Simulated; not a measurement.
Ga47BO72 at 2 levels of theory: results, times and hardware

The system is a supercell of composition Ga47BO72. A run at the HSE06 level (120 atoms, 1×1×1 shifted k mesh) needed 80 s, on one NVIDIA GB300 GPU and 8 threads of an Arm Neoverse V2.

Cell: 120 atoms, edges of 12.277, 9.142 and 11.621 Å, angles of 90°, 103.7° and 90°, 10.56 Å³ per atom. Single point with forces, populations and analysis of states, computed with an electronic-structure code. Settings: plane waves to 420 eV with PAW; a 1×1×1 shifted k mesh; no spin polarisation; symmetry off. HSE06 took 80 s on one NVIDIA GB300 GPU and 8 threads of an Arm Neoverse V2. Result: gap 4.83 eV, largest force 0.409 eV/Å.

Starting cell: 120 atoms, edges of 12.277, 9.142 and 11.621 Å, angles of 90°, 103.7° and 90°, 10.56 Å³ per atom. Its atoms' positions may differ from those above. Relaxation of the atoms, computed with an electronic-structure code. Further output: populations. Settings: plane waves to 420 eV with PAW; a 1×1×1 shifted k mesh; no spin polarisation; symmetry off. PBEsol took 22 s on one NVIDIA GB300 GPU and 8 threads of an Arm Neoverse V2. Result: gap 2.98 eV.

The HSE06 run was launched with:
    dft run in.yaml --threads 8 --pin off --max-ram 118750MiB --runs-dir r --events-out ev --progress --plain --backend cuda --devices 0,

Each time is the wall time of a single run on a host shared with other jobs, which makes it rough. Other jobs may have used the GPU too. The times of the program are those of a development build of December 2026. Gaps lie between the cell's highest filled and lowest empty level on the k mesh. Results belong to these settings; their convergence is not shown here.
